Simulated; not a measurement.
# How long does r²SCAN take for CHKSi?

CHKSi (SMILES [C+]1=[SiH][K-]1) has 4 atoms, and is taken here as neutral and with spin multiplicity 1. A run at the r²SCAN-D4/def2-SVP level (61 basis functions) took 1.1 s, on 2 threads of an Intel Xeon at 2.7 GHz. Every run below took under ten seconds.

Neighbour distances: K–Si 3.62 Å, K–C 2.67 Å, Si–C 1.70 Å, Si–H 1.47 Å. Single points, computed with an electronic-structure code. Each run used 2 threads of an Intel Xeon at 2.7 GHz.

| Method | Basis | Energy (hartree) | Wall time | Notes |
| --- | --- | --- | --- | --- |
| r²SCAN-D4 | def2-SVP (61 functions) | −927.68706 | 1.1 s | no search from other starts |
| HF | STO-3G (28 functions) | −916.39070 | 0.20 s |  |

No ratio is drawn from the two times, since the runs differ in settings.

The r²SCAN-D4/def2-SVP run was launched with `dft run input.yaml --threads 2 --pin off --max-ram 4350MiB --events-out events.jsonl --progress --plain --runs-dir runs`.

Each time is the wall time of a single run on a shared host, where other jobs can slow it. The program was a development build of December 2026, and later builds may differ in speed. Unless noted, its times include a search for a lower state from other starts. Results belong to these settings; their convergence is not shown here.
